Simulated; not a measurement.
# Be32Se31Cl: results and run times by method

The system is a supercell of composition Be32Se31Cl. A run at the HSE06 level (64 atoms, 1×1×1 shifted k mesh) finished in 34 s, on one NVIDIA GB200 GPU and 8 threads of an Arm Neoverse V2. Every run below took under a minute.

Cell: 64 atoms, edges of 10.258 Å, angles of 90°, 16.86 Å³ per atom. Single point with forces, populations and analysis of states, run with an electronic-structure code. Settings: plane waves to 420 eV with PAW; a 1×1×1 shifted k mesh; spin-polarised; symmetry off. HSE06 took 34 s on one NVIDIA GB200 GPU and 8 threads of an Arm Neoverse V2. Result: largest force 0.137 eV/Å.

At one k point in this cell, the results of HSE06 may be off.

Starting cell: 64 atoms, edges of 10.258 Å, angles of 90°, 16.86 Å³ per atom. Its atoms' positions may differ from those above. Relaxation of the atoms, run with an electronic-structure code. Further output: populations. Settings: plane waves to 420 eV with PAW; a 1×1×1 shifted k mesh; spin-polarised; symmetry off. PBEsol took 9.1 s on one NVIDIA GB200 GPU and 8 threads of an Arm Neoverse V2. Result: gap 0.21 eV, net moment 1.00 μB.

The HSE06 run was launched with `dft run in.yaml --threads 8 --pin off --max-ram 118750MiB --runs-dir r --events-out ev --progress --plain --backend cuda --devices 0, --max-vram 170GiB`.

Times are wall-clock times, each measured once on a host shared with other jobs, which makes it rough. Other jobs may have used the GPU too. The program was a development build of December 2026, and later builds may differ in speed. With spin, its times can include a search for a lower state. Gaps lie between the cell's highest filled and lowest empty level on the k mesh. Results belong to these settings; their convergence is not shown here.
